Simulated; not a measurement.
# BeIn32As32 at 2 levels of theory: results, times and hardware

The system is a supercell of composition BeIn32As32 with a charge of +1 per cell. A run at the HSE06 level (65 atoms, 1×1×1 shifted k mesh) needed 2.9 min, on one NVIDIA GB300 GPU and 8 threads of an Arm Neoverse V2. Every run below took under five minutes.

Cell: 65 atoms, edges of 12.175 Å, angles of 90°, 27.76 Å³ per atom. Single point with forces, populations and analysis of states, computed with an electronic-structure code. Settings: plane waves to 420 eV with PAW; a 1×1×1 shifted k mesh; spin-polarised; symmetry off. HSE06 took 2.9 min on one NVIDIA GB300 GPU and 8 threads of an Arm Neoverse V2. Result: largest force 0.042 eV/Å.

At one k point in this cell, the results of HSE06 may be off.

Starting cell: 65 atoms, edges of 12.175 Å, angles of 90°, 27.76 Å³ per atom. Its atoms' positions may differ from those above. Relaxation of the atoms, run with an electronic-structure code. Further output: populations. Settings: plane waves to 420 eV with PAW; a 1×1×1 shifted k mesh; spin-polarised; symmetry off. PBEsol took 32 s on one NVIDIA GB300 GPU and 8 threads of an Arm Neoverse V2. Result: gap 0.10 eV, net moment 0.99 μB.

The HSE06 run was launched with `dft run in.yaml --threads 8 --pin off --max-ram 118750MiB --runs-dir r --events-out ev --progress --plain --backend cuda --devices 0,`.

Times are wall-clock times, each measured once on a shared host, where other jobs can slow it. Other jobs may have used the GPU too. The program was a development build of December 2026, and later builds may differ in speed. With spin, its times can include a search for a lower state. Gaps lie between the cell's highest filled and lowest empty level on the k mesh. The results hold for the settings shown, and need not be converged.
